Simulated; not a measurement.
How long does CCSD(T) take for CHBrF?

CHBrF has 4 atoms, and is taken here with a charge of −1 and with spin multiplicity 1. A run at the CCSD(T)/def2-TZVPPD level (151 basis functions) needed 50 s, on 2 threads of an Arm Neoverse V2. Every run below took under a minute.

Neighbour distances: C–Br 1.83 Å, C–H 1.11 Å. No bond of normal length joins F and CHBr, which come within 2.34 Å. Single points, computed with an electronic-structure code. Settings: def2-TZVPPD (151 functions). Each one ran with 2 threads of an Arm Neoverse V2.

Method     Energy (hartree)  Correlation energy (hartree)  HOMO–LUMO gap (eV)  Wall time  Notes
PBE-D4     −2712.14835       –                             –                   1.8 s
r²SCAN-D4  −2712.58470       –                             –                   3.7 s
B3LYP-D4   −2712.70393       –                             –                   2.5 s
PBE0-D4    −2712.21916       –                             3.46                2.2 s
ωB97M-V    −2712.47426       –                             –                   8.0 s
CCSD(T)    −2710.97982       −0.76286                      –                   50 s       11 frozen orbitals

On like hardware and at like settings, r²SCAN-D4 took about 2.0 times as long as PBE-D4, ωB97M-V about 4.4 times and CCSD(T) about 27 times.

The CCSD(T) run was launched with:
    dft run in.yaml --threads 2 --pin off --events-out ev --progress --plain --max-ram 4352MiB

Each time is the wall time of a single run on a host shared with other jobs, which makes it rough. The program was a development build of December 2026, and later builds may differ in speed. Unless noted, its times include a search for a lower state from other starts. Results belong to these settings; their convergence is not shown here.
